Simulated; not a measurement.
# Ga32SnSb31: results and run times by method

The system is a supercell of composition Ga32SnSb31 with a charge of −1 per cell. A run at the HSE06 level (64 atoms, 1×1×1 shifted k mesh) finished in 85 s, on one NVIDIA GB300 GPU and 8 threads of an Arm Neoverse V2.

Cell: 64 atoms, edges of 12.227 Å, angles of 90°, 28.56 Å³ per atom. Single point with forces, populations and analysis of states, run with an electronic-structure code. Settings: plane waves to 420 eV with PAW; a 1×1×1 shifted k mesh; no spin polarisation; symmetry off. HSE06 took 85 s on one NVIDIA GB300 GPU and 8 threads of an Arm Neoverse V2. Result: largest force 0.030 eV/Å.

At one k point in this cell, the results of HSE06 may be off.

Starting cell: 64 atoms, edges of 12.227 Å, angles of 90°, 28.56 Å³ per atom. Its atoms' positions may differ from those above. Relaxation of the atoms, computed with an electronic-structure code. Further output: populations. Settings: plane waves to 420 eV with PAW; a 1×1×1 shifted k mesh; no spin polarisation; symmetry off. PBEsol took 8.4 s on one NVIDIA GB300 GPU and 8 threads of an Arm Neoverse V2. Result: gap 0.65 eV.

The HSE06 run was launched with `dft run in.yaml --threads 8 --pin off --max-ram 118750MiB --runs-dir r --events-out ev --progress --plain --backend cuda --devices 0,`.

Each time is the wall time of a single run on a host shared with other jobs, which makes it rough. Other jobs may have used the GPU too. The program was a development build of December 2026, and later builds may differ in speed. Gaps lie between the cell's highest filled and lowest empty level on the k mesh. The results hold for the settings shown, and need not be converged.
